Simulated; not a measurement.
# Si23O47I: results and run times by method

The system is a supercell of composition Si23O47I with a charge of −2 per cell. A run at the HSE06 level (71 atoms, 1×1×1 shifted k mesh) finished in 11 min, on 7 threads of an Arm Neoverse V2.

Starting cell: 71 atoms, edges of 9.902, 9.902 and 10.886 Å, angles of 90°, 90° and 120°, 13.02 Å³ per atom. Relaxation of the atoms, run with an electronic-structure code. Further output: populations. Settings: plane waves to 420 eV with PAW; a 1×1×1 shifted k mesh; spin-polarised; symmetry off. PBEsol took 6.0 min on 7 threads of an Arm Neoverse V2. Result: gap 0.56 eV, net moment 1.00 μB.

Cell: 71 atoms, edges of 9.902, 9.902 and 10.886 Å, angles of 90°, 90° and 120°, 13.02 Å³ per atom. Its atoms' positions may differ from those above. Single point with forces, populations and analysis of states, computed with an electronic-structure code. Settings: plane waves to 420 eV with PAW; a 1×1×1 shifted k mesh; spin-polarised; symmetry off. HSE06 took 11 min on 7 threads of an Arm Neoverse V2. Result: gap 1.64 eV, largest force 0.809 eV/Å, net moment 1.00 μB.

The forces show that the atoms are well away from equilibrium.

The HSE06 run was launched with `dft run in.yaml --threads 7 --pin off --max-ram 13300MiB --runs-dir r --events-out ev --progress --plain`.

Each time is the wall time of a single run on a shared host, where other jobs can slow it. The times of the program are those of a development build of December 2026. With spin, its times can include a search for a lower state. Gaps lie between the cell's highest filled and lowest empty level on the k mesh. The 1×1×1 mesh is coarse, and a denser one would cost more. Results belong to these settings; their convergence is not shown here.
